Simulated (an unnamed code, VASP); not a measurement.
# Timings for Hg2ZnTe3: r²SCAN

The system is a crystal of composition Hg2ZnTe3. A relaxation of cell and atoms at the r²SCAN+rVV10 level (6 atoms, 4×4×8 k mesh) needed 9.3 min in the unnamed code, on 2 threads of an Arm Neoverse V1.

Starting cell: 6 atoms, space group Cmmm, edges of 8.910, 8.910 and 3.234 Å, angles of 90°, 90° and 142.3°, 26.14 Å³ per atom. Relaxation of cell and atoms, computed with the unnamed code. Settings: plane waves to 500 eV with PAW; a 4×4×8 k mesh; no spin polarisation. r²SCAN+rVV10 took 9.3 min on 2 threads of an Arm Neoverse V1. Result: relaxed volume 28.00 Å³/atom, no gap.

The cell is the same as at the start above. Single point with forces and stress, computed with VASP 6.6.1. Settings: plane waves to 500 eV with PAW (Hg, Te, Zn); a 4×4×4 k mesh; no spin polarisation; PBEsol. Result: no gap, pressure 0.1 GPa, largest force 0.019 eV/Å.

The r²SCAN+rVV10 run was launched with `dft run input.yaml --threads 2 --pin off --max-ram 2211MiB --backend cpu --events-out ev --progress --plain --runs-dir out`.

Times are wall-clock times, each measured once on a host shared with other jobs, which makes it rough. The times of the unnamed code are those of a development build of December 2026. The 4×4×4 mesh is coarse, and a denser one would cost more. Results belong to these settings; their convergence is not shown here.
